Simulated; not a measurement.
# WS2F: results and run times by method

The system is a crystal of composition WS2F. A run at the r²SCAN level (8 atoms, 10×10×4 k mesh) took 1.8 min, on 1 thread of an Arm Neoverse V1. Every run below took under ten minutes.

Cell: 8 atoms, space group Cmcm, edges of 7.581, 7.581 and 10.384 Å, angles of 90°, 90° and 156.7°, 29.54 Å³ per atom. Single points with forces and stress, run with an electronic-structure code. Settings: a 10×10×4 k mesh; no spin polarisation. Each one ran with 1 thread of an Arm Neoverse V1.
- PBE (plane waves to 420 eV with PAW; also bands on a path, DOS, Bader charges, populations and fields on a grid): 4.9 min; no gap, pressure 0.0 GPa, largest force 0.009 eV/Å
- r²SCAN (plane waves to 500 eV with PAW): 1.8 min; no gap, pressure −1.5 GPa, largest force 0.519 eV/Å

No cost ratio is given, since the runs differ in settings.

The r²SCAN run was launched with `dft run input.yaml --threads 1 --pin off --max-ram 2560MiB --backend cpu --events-out ev --progress --plain --runs-dir out`.

Times are wall-clock times, each measured once on a host shared with other jobs, which makes it rough. The times of the program are those of a development build of December 2026. The results hold for the settings shown, and need not be converged.
